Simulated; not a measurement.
# LaAu2In at 2 levels of theory: results, times and hardware

The system is a crystal of composition LaAu2In. A relaxation of cell and atoms at the r²SCAN level (4 atoms, 12×12×12 k mesh) needed 99 s, on 1 thread of an Arm Neoverse V2. Every run below took under five minutes.

Starting cell: 4 atoms, space group Fm-3m, edges of 5.090 Å, angles of 60°, 23.31 Å³ per atom. Relaxations of cell and atoms, run with an electronic-structure code. Settings: a 12×12×12 k mesh; no spin polarisation.
- PBE (plane waves to 420 eV with PAW): 61 s on 1 thread of an Arm Neoverse V1; relaxed volume 23.84 Å³/atom, no gap
- r²SCAN (plane waves to 500 eV with PAW): 99 s on 1 thread of an Arm Neoverse V2; relaxed volume 23.34 Å³/atom, no gap

No ratio is drawn from the two times, since the runs differ in hardware and settings.

The r²SCAN run was launched with `dft run input.yaml --threads 1 --pin off --max-ram 2560MiB --backend cpu --events-out ev --progress --plain --runs-dir out`.

Times are wall-clock times, each measured once on a shared host, where other jobs can slow it. The program was a development build of December 2026, and later builds may differ in speed. The results hold for the settings shown, and need not be converged.
